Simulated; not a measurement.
# The cost of calculations on CdGa31O48

The system is a supercell of composition CdGa31O48 with a charge of −1 per cell. A relaxation of the atoms at the r²SCAN level (80 atoms, 1×1×2 k mesh) took 69 s, on 16 threads of an Intel Xeon 6975P-C (Granite Rapids). Every run below took under five minutes.

Starting cell: 80 atoms, edges of 12.214, 12.148 and 5.798 Å, angles of 90°, 103.8° and 90°, 10.44 Å³ per atom. Relaxations of the atoms, computed with an electronic-structure code. Further output: field gradients. Settings: plane waves to 500 eV with PAW; a 1×1×2 k mesh; no spin polarisation.

| Method | Gap (eV) | Wall time | Hardware |
| --- | --- | --- | --- |
| LDA | 1.89 | 59 s | 8 threads, AMD EPYC 9R45 (Zen 5) |
| PBE | 1.94 | 3.7 min | 8 threads, AMD EPYC 7R43 (Zen 3) |
| r²SCAN | 2.60 | 69 s | 16 threads, Intel Xeon 6975P-C (Granite Rapids) |

No ratio to PBE is drawn for r²SCAN, since the runs differ in hardware. From PBE to r²SCAN the gap goes from 1.94 to 2.60 eV.

The r²SCAN run was launched with `dft run input.yaml --threads 16 --pin off --max-ram 32768MiB --backend cpu --events-out ev --progress --plain --runs-dir out`.

Each time is the wall time of a single run on a host shared with other jobs, which makes it rough. The times of the program are those of a development build of December 2026. Gaps lie between the cell's highest filled and lowest empty level on the k mesh. The results hold for the settings shown, and need not be converged.
